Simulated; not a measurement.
# Timings for Ti3N2O3: PBE, HSE06 and more

The system is a crystal of composition Ti3N2O3. A run at the HSE06 level (16 atoms, 4×4×2 k mesh) took 96 s, on one NVIDIA H100 GPU and 2 threads of an AMD EPYC 7R13 (Zen 3). Every run below took under five minutes.

Cell: 16 atoms, space group Cmcm, edges of 5.234, 5.234 and 9.833 Å, angles of 90°, 90° and 137.3°, 11.42 Å³ per atom. Single points with forces, stress and bands on a path, computed with an electronic-structure code. Settings: no spin polarisation. Hardware for each run: one NVIDIA H100 GPU and 2 threads of an AMD EPYC 7R13 (Zen 3).

| Method | Basis | k mesh | Gap (eV) | Pressure (GPa) | Largest force (eV/Å) | Wall time | Notes |
| --- | --- | --- | --- | --- | --- | --- | --- |
| PBE | PAW, 420 eV | 8×8×4 | 1.53 | 3.8 | 0.138 | 10 s |  |
| r²SCAN | PAW, 500 eV | 8×8×4 | 1.86 | 0.0 | 0.003 | 15 s |  |
| HSE06 | PAW, 420 eV | 4×4×2 | 2.73 | −2.7 | 0.202 | 96 s | also fields on a grid |
| PBE0 | PAW, 420 eV | 4×4×2 | 3.45 | −2.8 | 0.205 | 96 s | also fields on a grid |

No ratio to PBE is drawn for r²SCAN, HSE06 or PBE0, since the runs differ in settings.

Starting cell: 16 atoms, space group Cmcm, edges of 5.269, 5.269 and 9.909 Å, angles of 90°, 90° and 137.4°, 11.64 Å³ per atom. Relaxation of cell and atoms, computed with an electronic-structure code. Settings: plane waves to 500 eV with PAW; a 6×6×2 k mesh; no spin polarisation. r²SCAN took 24 s on one NVIDIA H100 GPU and 2 threads of an AMD EPYC 7R13 (Zen 3). Result: relaxed volume 11.42 Å³/atom, gap 1.86 eV.

Times are wall-clock times, each measured once on a shared host, where other jobs can slow it. Other jobs may have used the GPU too. The times of the program are those of a development build of December 2026. Gaps are read on the k mesh, which can miss the band edges. The results hold for the settings shown, and need not be converged.
